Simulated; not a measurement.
# What HF and r²SCAN cost for C4H4BF3O

C4H4BF3O (SMILES O=C1CC(B(F)F)C1F) has 13 atoms, and is taken here as neutral and with spin multiplicity 1. A run at the r²SCAN-D4/def2-SVP level (146 basis functions) took 2.3 s, on 4 threads of an Arm Neoverse V1. Every run below took under ten seconds.

Neighbour distances include: C–F 1.36 Å, C–O 1.19 Å, B–F 1.31 to 1.32 Å, C–C 1.51 to 1.56 Å. Single points, computed with an electronic-structure code. Each one ran with 4 threads of an Arm Neoverse V1.

| Method | Basis | Energy (hartree) | Wall time | Notes |
| --- | --- | --- | --- | --- |
| r²SCAN-D4 | def2-SVP (146 functions) | −553.83619 | 2.3 s | no search from other starts |
| HF | STO-3G (49 functions) | −544.37980 | 0.24 s |  |

No ratio is drawn from the two times, since the runs differ in settings.

The r²SCAN-D4/def2-SVP run was launched with `dft run input.yaml --threads 4 --pin off --max-ram 7830MiB --events-out events.jsonl --progress --plain --runs-dir runs`.

Each time is the wall time of a single run on a shared host, where other jobs can slow it. The times of the program are those of a development build of December 2026. Unless noted, its times include a search for a lower state from other starts. Results belong to these settings; their convergence is not shown here.
